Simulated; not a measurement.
# Timings for C2H5BOSi: LDA, CCSD(T) and more

C2H5BOSi has 10 atoms, and is taken here as neutral and with spin multiplicity 1. A run at the CCSD(T)/def2-TZVPP level (236 basis functions) took 3.3 min, on 2 threads of an Intel Xeon Platinum 8581C (Emerald Rapids). Every run below took under five minutes.

Neighbour distances include: Si–C 1.86 Å, C–O 1.15 Å, C–C 1.32 Å, B–C 1.52 Å. Single points, computed with an electronic-structure code. Each run used 2 threads of an Intel Xeon Platinum 8581C (Emerald Rapids).

| Method | Basis | Energy (hartree) | Correlation energy (hartree) | HOMO–LUMO gap (eV) | Dipole (D) | Wall time | Notes |
| --- | --- | --- | --- | --- | --- | --- | --- |
| LDA | def2-TZVPP (236 functions) | −466.11603 | – | 4.31 | – | 2.3 s |  |
| BLYP-D4 | def2-TZVPP (236 functions) | −468.80322 | – | 4.39 | – | 4.2 s |  |
| B97M-V | def2-TZVPP (236 functions) | −468.76220 | – | 4.93 | – | 7.5 s |  |
| r²SCAN-D4 | def2-TZVPP (236 functions) | −468.71656 | – | 4.92 | 0.79 | 4.0 s | also forces |
| HSE06-D4 | def2-TZVPP (236 functions) | −468.49278 | – | 5.66 | – | 3.2 s |  |
| PBE0-D4 | def2-TZVPP (236 functions) | −468.50952 | – | 6.44 | – | 2.5 s |  |
| ωB97X-V | def2-TZVPP (236 functions) | −468.74001 | – | 10.78 | – | 6.5 s |  |
| B2PLYP | def2-TZVPP (236 functions) | −468.57870 | – | – | – | 5.5 s | 9 frozen orbitals |
| MP2 | def2-QZVPP (448 functions) | −468.01940 | −0.80724 | – | – | 20 s | 9 frozen orbitals |
| RPA@PBE | def2-TZVPP (236 functions) | −468.39987 | −1.26701 | – | – | 4.5 s | 9 frozen orbitals |
| CCSD(T) | def2-TZVPP (236 functions) | −468.02065 | −0.82533 | – | – | 3.3 min | 9 frozen orbitals |

With matching settings and hardware, B2PLYP/def2-TZVPP took about 2.4 times as long as LDA/def2-TZVPP, RPA@PBE/def2-TZVPP about 2.0 times and CCSD(T)/def2-TZVPP about 87 times. No ratio to LDA/def2-TZVPP is drawn for r²SCAN-D4/def2-TZVPP or MP2/def2-QZVPP, since the runs differ in settings.

The CCSD(T)/def2-TZVPP run was launched with `dft run in.yaml --threads 2 --pin off --events-out ev --progress --plain --max-ram 4352MiB`.

Times are wall-clock times, each measured once on a host shared with other jobs, which makes it rough. The times of the program are those of a development build of December 2026. Unless noted, its times include a search for a lower state from other starts. Results belong to these settings; their convergence is not shown here.
